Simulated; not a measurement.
The cost of calculations on CH6FGeN

CH6FGeN (SMILES C[NH2+][GeH-][F]) has 10 atoms, and is taken here as neutral and with spin multiplicity 1. A run at the r²SCAN-D4/def2-SVP level (104 basis functions) needed 1.7 s, on 2 threads of an Arm Neoverse V2. Every run below took under ten seconds.

Neighbour distances include: Ge–F 1.85 Å, Ge–N 2.29 Å, C–N 1.45 Å, Ge–H 1.68 Å. Single points, run with an electronic-structure code. Hardware for each run: 2 threads of an Arm Neoverse V2.

Method     Basis                     Energy (hartree)  Wall time  Notes
r²SCAN-D4  def2-SVP (104 functions)  −2272.81798       1.7 s      no search from other starts
HF         STO-3G (39 functions)     −2244.37243       0.16 s

No cost ratio is given, since the runs differ in settings.

The r²SCAN-D4/def2-SVP run was launched with:
    dft run input.yaml --threads 2 --pin off --max-ram 4350MiB --events-out events.jsonl --progress --plain --runs-dir runs

Times are wall-clock times, each measured once on a host shared with other jobs, which makes it rough. The program was a development build of December 2026, and later builds may differ in speed. Unless noted, its times include a search for a lower state from other starts. Results belong to these settings; their convergence is not shown here.
